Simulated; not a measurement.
# MgSi2NH6Cl at 2 levels of theory: results, times and hardware

MgSi2NH6Cl has 11 atoms, and is taken here as neutral and with spin multiplicity 3, which need not be its ground state. A run at the PBE0/def2-TZVPD level (258 basis functions) needed 43 s, on 2 threads of an Intel Xeon Platinum 8375C (Ice Lake).

Neighbour distances include: Mg–Cl 2.20 Å, Mg–Si 3.13 to 3.14 Å, Si–N 1.73 Å, Mg–N 1.92 Å. Single point, computed with an electronic-structure code. Settings: def2-TZVPD (258 functions); unrestricted. PBE0 took 43 s on 2 threads of an Intel Xeon Platinum 8375C (Ice Lake). Result: energy −1297.08994 hartree.

Another geometry was used too. Neighbour distances include: Mg–Cl 2.20 Å, Mg–Si 3.13 to 3.14 Å, Si–N 1.74 Å, Mg–N 1.92 Å. Single point, computed with an electronic-structure code. Settings: def2-SVP (116 functions); unrestricted; no search from other starts. r²SCAN-D4 took 5.7 s on 2 threads of an Intel Xeon Platinum 8375C (Ice Lake). Result: energy −1297.02950 hartree.

The PBE0/def2-TZVPD run was launched with `dft run input.yaml --threads 2 --pin off --max-ram 5220MiB --events-out events.jsonl --progress --plain --runs-dir runs`.

Times are wall-clock times, each measured once on a host shared with other jobs, which makes it rough. The times of the program are those of a development build of December 2026. Unless noted, its times include a search for a lower state from other starts. The results hold for the settings shown, and need not be converged.
